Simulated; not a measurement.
# Ga63SiO96 at 2 levels of theory: results, times and hardware

The system is a supercell of composition Ga63SiO96. A run at the r²SCAN level (160 atoms, 1×1×1 shifted k mesh) took 31 s, on one NVIDIA GB300 GPU and 8 threads of an Arm Neoverse V2. Every run below took under a minute.

Cell: 160 atoms, edges of 12.277, 12.189 and 11.621 Å, angles of 90°, 103.7° and 90°, 10.56 Å³ per atom. Single point with forces, populations and analysis of states, run with an electronic-structure code. Settings: plane waves to 500 eV with PAW; a 1×1×1 shifted k mesh; spin-polarised; symmetry off. r²SCAN took 31 s on one NVIDIA GB300 GPU and 8 threads of an Arm Neoverse V2. Result: no gap, largest force 0.133 eV/Å.

Starting cell: 160 atoms, edges of 12.277, 12.189 and 11.621 Å, angles of 90°, 103.7° and 90°, 10.56 Å³ per atom. Its atoms' positions may differ from those above. Relaxation of the atoms, computed with an electronic-structure code. Further output: populations. Settings: plane waves to 420 eV with PAW; a 1×1×1 shifted k mesh; spin-polarised; symmetry off. PBEsol took 37 s on one NVIDIA GB300 GPU and 8 threads of an Arm Neoverse V2. Result: no gap.

The r²SCAN run was launched with `dft run in.yaml --threads 8 --pin off --max-ram 118750MiB --runs-dir r --events-out ev --progress --plain --backend cuda --devices 0,`.

Each time is the wall time of a single run on a host shared with other jobs, which makes it rough. Other jobs may have used the GPU too. The times of the program are those of a development build of December 2026. With spin, its times can include a search for a lower state. The 1×1×1 mesh is coarse, and a denser one would cost more. Some runs may not have reached the lowest state. The results hold for the settings shown, and need not be converged.
